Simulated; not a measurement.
# CH9NSi2 at 9 levels of theory: results, times and hardware

CH9NSi2 has 13 atoms, and is taken here with a charge of +1 and with spin multiplicity 2. A run at the CCSD(T)/cc-pVDZ level (109 basis functions) needed 2.5 min, on 1 thread of an Intel Xeon Platinum 8259CL (Cascade Lake).

Neighbour distances include: Si–N 1.72 to 1.73 Å, Si–C 1.87 Å, Si–H 1.48 to 1.49 Å, N–H 1.01 Å. Single points, computed with an electronic-structure code. Settings: cc-pVDZ (109 functions); unrestricted. Each run used 1 thread of an Intel Xeon Platinum 8259CL (Cascade Lake).

| Method | Energy (hartree) | Correlation energy (hartree) | Wall time | Notes |
| --- | --- | --- | --- | --- |
| PBE | −676.51817 | – | 20 s |  |
| revPBE | −676.80688 | – | 20 s |  |
| r²SCAN | −676.84686 | – | 37 s |  |
| HF | −675.16153 | – | 13 s |  |
| B3LYP | −677.00055 | – | 24 s |  |
| BHLYP | −676.89424 | – | 23 s |  |
| PBE0 | −676.59160 | – | 25 s |  |
| MP2 | −675.64203 | −0.48050 | 13 s | 12 frozen orbitals |
| CCSD(T) | −675.73443 | −0.57289 | 2.5 min | 12 frozen orbitals |

No ratio to PBE is drawn for the higher levels, because of different settings or searches for a lower state. MP2 gives 84 % of the correlation energy of CCSD(T).

The CCSD(T) run was launched with `dft run molecule.yaml --threads 1 --pin off --max-ram 2610MiB --events-out events.jsonl --progress --plain --runs-dir runs`.

Each time is the wall time of a single run on a shared host, where other jobs can slow it. The program was a development build of December 2026, and later builds may differ in speed. Unless noted, its times include a search for a lower state from other starts. Results belong to these settings; their convergence is not shown here.
